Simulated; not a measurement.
# LiBSiH3O at 6 levels of theory: results, times and hardware

LiBSiH3O has 7 atoms, and is taken here as neutral and with spin multiplicity 2. A run at the CCSD(T)/def2-TZVPP level (165 basis functions) took 1.9 min, on 2 threads of an Arm Neoverse V2.

Neighbour distances include: Si–O 1.91 Å, B–Si 2.26 Å, Li–Si 2.58 Å, B–O 1.27 Å. No bond of normal length joins LiBSiHO and H2, which come within 2.00 Å. Single points, computed with an electronic-structure code. Settings: def2-TZVPP (165 functions); unrestricted. Hardware for each run: 2 threads of an Arm Neoverse V2.
- PBE-D4: 3.4 s; energy −398.60575 hartree
- r²SCAN-D4: 8.5 s; energy −398.81058 hartree
- B3LYP-D4: 4.7 s; energy −398.94056 hartree
- PBE0-D4: 4.5 s; energy −398.63695 hartree
- ωB97M-V: 16 s; energy −398.82740 hartree
- CCSD(T) (7 frozen orbitals): 1.9 min; energy −398.23291 hartree, correlation energy −0.54735 hartree

No ratio to PBE-D4 is drawn for the higher levels, because of different settings or searches for a lower state.

The CCSD(T) run was launched with `dft run in.yaml --threads 2 --pin off --events-out ev --progress --plain --max-ram 4352MiB`.

Times are wall-clock times, each measured once on a shared host, where other jobs can slow it. The times of the program are those of a development build of December 2026. Unless noted, its times include a search for a lower state from other starts. The results hold for the settings shown, and need not be converged.
